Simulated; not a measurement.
What HF and r²SCAN cost for CHClF3Si

CHClF3Si (SMILES F[C+](Cl)[SiH](F)F) has 7 atoms, and is taken here with a charge of +1 and with spin multiplicity 1. A run at the r²SCAN-D4/def2-SVP level (97 basis functions) needed 1.6 s, on 1 thread of an Intel Xeon 6975P-C (Granite Rapids).

Neighbour distances include: C–Cl 1.61 Å, Si–F 1.57 Å, Si–C 2.04 Å, C–F 1.28 Å. Single points, run with an electronic-structure code. Each run used 1 thread of an Intel Xeon 6975P-C (Granite Rapids).

Method     Basis                    Energy (hartree)  HOMO–LUMO gap (eV)  Wall time  Notes
r²SCAN-D4  def2-SVP (97 functions)  −1086.97427       3.78                1.6 s      no search from other starts
HF         STO-3G (39 functions)    −1072.03967       –                   0.24 s

No ratio is drawn from the two times, since the runs differ in settings.

The r²SCAN-D4/def2-SVP run was launched with:
    dft run input.yaml --threads 1 --pin off --max-ram 2610MiB --events-out events.jsonl --progress --plain --runs-dir runs

Each time is the wall time of a single run on a host shared with other jobs, which makes it rough. The times of the program are those of a development build of December 2026. Unless noted, its times include a search for a lower state from other starts. Results belong to these settings; their convergence is not shown here.
